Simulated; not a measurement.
# C4H8BNSi: results and run times by method

C4H8BNSi (SMILES BC1=CC=C(N)[SiH2]1) has 15 atoms, and is taken here as neutral and with spin multiplicity 1. A run at the CCSD(T)/def2-SVP level (142 basis functions) took 17 s, on 2 threads of an Intel Xeon 6975P-C (Granite Rapids). Every run below took under a minute.

Neighbour distances include: Si–C 1.86 to 1.92 Å, C–N 1.35 Å, C–C 1.38 to 1.44 Å, B–C 1.51 Å. Single points, computed with an electronic-structure code. Each run used 2 threads of an Intel Xeon 6975P-C (Granite Rapids).
- MP2 (def2-TZVPP, 340 functions; 11 frozen orbitals): 11 s; energy −525.31082 hartree, correlation energy −1.05680 hartree
- CCSD(T) (def2-SVP, 142 functions; 11 frozen orbitals): 17 s; energy −524.85498 hartree, correlation energy −0.96357 hartree

No cost ratio is given, since the runs differ in settings.

Another geometry was used too. Neighbour distances include: Si–C 1.88 to 1.91 Å, C–N 1.35 Å, C–C 1.36 to 1.42 Å, B–C 1.52 Å. Single point, run with an electronic-structure code. Settings: def2-SVP (142 functions); no search from other starts. r²SCAN-D4 took 1.8 s on 2 threads of an Intel Xeon 6975P-C (Granite Rapids). Result: energy −525.85869 hartree, HOMO–LUMO gap 2.72 eV.

The CCSD(T)/def2-SVP run was launched with `dft run input.yaml --threads 2 --pin off --max-ram 5220MiB --events-out events.jsonl --progress --plain --runs-dir runs`.

Each time is the wall time of a single run on a shared host, where other jobs can slow it. The program was a development build of December 2026, and later builds may differ in speed. Unless noted, its times include a search for a lower state from other starts. The results hold for the settings shown, and need not be converged.
